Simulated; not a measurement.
# What PBE and CCSD(T) cost for C2H2BCl

C2H2BCl has 6 atoms, and is taken here with a charge of +1 and with spin multiplicity 2. A run at the CCSD(T)/def2-TZVPP level (163 basis functions) finished in 41 s, on 2 threads of an Arm Neoverse V2.

Neighbour distances include: C–Cl 1.69 Å, C–C 1.34 Å, B–C 1.47 to 1.48 Å, C–H 1.08 Å. Single points, computed with an electronic-structure code. Settings: unrestricted. Each one ran with 2 threads of an Arm Neoverse V2.

| Method | Basis | Energy (hartree) | Correlation energy (hartree) | Wall time | Notes |
| --- | --- | --- | --- | --- | --- |
| PBE-D4 | def2-TZVPP (163 functions) | −561.75016 | – | 9.0 s |  |
| r²SCAN-D4 | def2-TZVPP (163 functions) | −561.97812 | – | 22 s |  |
| B3LYP-D4 | def2-TZVPP (163 functions) | −562.09295 | – | 5.5 s |  |
| PBE0-D4 | def2-TZVPP (163 functions) | −561.78778 | – | 5.5 s |  |
| ωB97M-V | def2-TZVPP (163 functions) | −561.99691 | – | 26 s |  |
| B2PLYP | def2-TZVPP (163 functions) | −561.83988 | – | 13 s | 8 frozen orbitals |
| MP2 | def2-QZVPP (301 functions) | −561.31758 | −0.59783 | 60 s | 8 frozen orbitals |
| CCSD(T) | def2-TZVPP (163 functions) | −561.32569 | −0.62297 | 41 s | 8 frozen orbitals |

No ratio to PBE-D4/def2-TZVPP is drawn for the higher levels, because of different settings or searches for a lower state.

The CCSD(T)/def2-TZVPP run was launched with `dft run in.yaml --threads 2 --pin off --events-out ev --progress --plain --max-ram 4352MiB`.

Each time is the wall time of a single run on a host shared with other jobs, which makes it rough. The program was a development build of December 2026, and later builds may differ in speed. Unless noted, its times include a search for a lower state from other starts. The results hold for the settings shown, and need not be converged.
